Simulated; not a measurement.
# The cost of calculations on In3H3O6

In3H3O6 has 12 atoms, and is taken here as neutral and with spin multiplicity 1. A run at the MP2/def2-SVP level (177 basis functions) finished in 5.5 s, on 4 threads of an Arm Neoverse V1, building on an earlier run. Every run below took under a minute.

Neighbour distances: In–O 2.08 to 2.52 Å, O–O 1.43 to 1.55 Å, In–H 1.69 Å, O–H 0.97 to 1.00 Å. Single points, run with an electronic-structure code. Settings: no search from other starts; core potential; started from an earlier run. Each one ran with 4 threads of an Arm Neoverse V1.

| Method | Basis | Energy (hartree) | Correlation energy (hartree) | HOMO–LUMO gap (eV) | Wall time | Notes |
| --- | --- | --- | --- | --- | --- | --- |
| BLYP-D4 | def2-TZVP (354 functions) | −1023.54701 | – | 2.74 | 8.0 s |  |
| revPBE-D4 | def2-TZVP (354 functions) | −1023.72239 | – | 2.79 | 7.0 s |  |
| r²SCAN-D4 | def2-TZVP (354 functions) | −1023.66652 | – | 3.23 | 14 s |  |
| PBE0-D4 | def2-TZVP (354 functions) | −1023.17983 | – | 4.56 | 17 s |  |
| MP2 | def2-SVP (177 functions) | −1019.38502 | −1.38694 | – | 5.5 s | 18 frozen orbitals |

No ratio to BLYP-D4/def2-TZVP is drawn for r²SCAN-D4/def2-TZVP, PBE0-D4/def2-TZVP or MP2/def2-SVP, because of different settings or a start from an earlier run.

The MP2/def2-SVP run was launched with `dft run in.yaml --threads 4 --pin off --events-out ev --progress --plain --max-ram 4787MiB`.

Times are wall-clock times, each measured once on a shared host, where other jobs can slow it. The program was a development build of December 2026, and later builds may differ in speed. The results hold for the settings shown, and need not be converged.
